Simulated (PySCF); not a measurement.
# How long does PBE0 take for C8H9N?

C8H9N (SMILES CC=Nc1ccccc1) has 18 atoms, and is taken here as neutral and with spin multiplicity 1. A TDDFT calculation at the PBE0/def2-SVPD level (252 basis functions) took 45 s in PySCF, on 1 thread of an Intel Xeon Platinum 8375C (Ice Lake). Every run below took under a minute.

Neighbour distances: C–N 1.25 to 1.38 Å, C–C 1.38 to 1.50 Å, C–H 1.08 to 1.09 Å. TDDFT calculations with polarisability, computed with PySCF 2.14.0 (with in-house routines). Settings: def2-SVPD (252 functions); density fitting. Each run used 1 thread of an Intel Xeon Platinum 8375C (Ice Lake).

| Method | Lowest singlet excitation (eV) | HOMO–LUMO gap (eV) | Wall time | Notes |
| --- | --- | --- | --- | --- |
| BP86 | 3.92 | 3.61 | 50 s | 1 singlet; Tamm–Dancoff |
| PBE0 | 4.33 | 5.72 | 45 s | 6 singlets and 5 triplets; Tamm–Dancoff; also fields on a grid |

No ratio is drawn from the two times, since the runs differ in settings.

Times are wall-clock times, each measured once on a shared host, where other jobs can slow it. The results hold for the settings shown, and need not be converged.
